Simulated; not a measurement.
C3FZn: results and run times by method

C3FZn (SMILES FC1=[C]2[Zn][C-]12) has 5 atoms, and is taken here with a charge of −1 and with spin multiplicity 1. A run at the r²SCAN-D4/def2-SVPD level (117 basis functions) took 1.7 s, on 2 threads of an Arm Neoverse V2. Every run below took under ten seconds.

Neighbour distances: Zn–C 2.21 to 2.22 Å, C–F 1.42 Å, C–C 1.38 to 1.52 Å. Single points, run with an electronic-structure code. Hardware for each run: 2 threads of an Arm Neoverse V2.

Method     Basis                      Energy (hartree)  Wall time  Notes
r²SCAN-D4  def2-SVPD (117 functions)  −1992.87255       1.7 s      no search from other starts
HF         STO-3G (38 functions)      −1967.11151       0.80 s

No cost ratio is given, since the runs differ in settings.

The r²SCAN-D4/def2-SVPD run was launched with:
    dft run input.yaml --threads 2 --pin off --max-ram 4350MiB --events-out events.jsonl --progress --plain --runs-dir runs

Each time is the wall time of a single run on a host shared with other jobs, which makes it rough. The program was a development build of December 2026, and later builds may differ in speed. Unless noted, its times include a search for a lower state from other starts. The results hold for the settings shown, and need not be converged.
